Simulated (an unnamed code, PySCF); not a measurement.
# C5H8FNO at 3 levels of theory: results, times and hardware

C5H8FNO (SMILES C=C(F)NC(=O)CC) has 16 atoms, and is taken here as neutral and with spin multiplicity 1. An NMR calculation at the PBE0/pcSseg-1 level (176 basis functions) needed 34 s in PySCF, on 1 thread of an Arm Neoverse N1.

Neighbour distances include: C–F 1.36 Å, C–O 1.21 Å, C–N 1.37 to 1.39 Å, C–C 1.32 to 1.52 Å. NMR calculations, computed with PySCF 2.14.0 (with in-house routines). Settings: pcSseg-1 (176 functions); density fitting. Each one ran with 1 thread of an Arm Neoverse N1.
- B97-D: 51 s; mean C shielding 94.2 ppm, mean H shielding 28.85 ppm, HOMO–LUMO gap 4.45 eV
- PBE0: 34 s; mean C shielding 96.4 ppm, mean H shielding 28.69 ppm, HOMO–LUMO gap 6.60 eV

At the same numerical settings on the same kind of machine, PBE0 took about 0.67 times as long as B97-D. A ratio under one can come from fewer iterations or a quieter host.

Neighbour distances include: C–F 1.36 Å, C–O 1.21 Å, C–N 1.37 to 1.39 Å, C–C 1.32 to 1.52 Å. Single point, run with the unnamed code. Settings: def2-SVP (152 functions); no search from other starts. r²SCAN-D4 result: energy −424.62190 hartree.

The r²SCAN-D4/def2-SVP run was launched with `dft run input.yaml --threads 4 --pin off --max-ram 7830MiB --events-out events.jsonl --progress --plain --runs-dir runs`.

Each time is the wall time of a single run on a shared host, where other jobs can slow it. The unnamed code was a development build of December 2026. The results hold for the settings shown, and need not be converged.
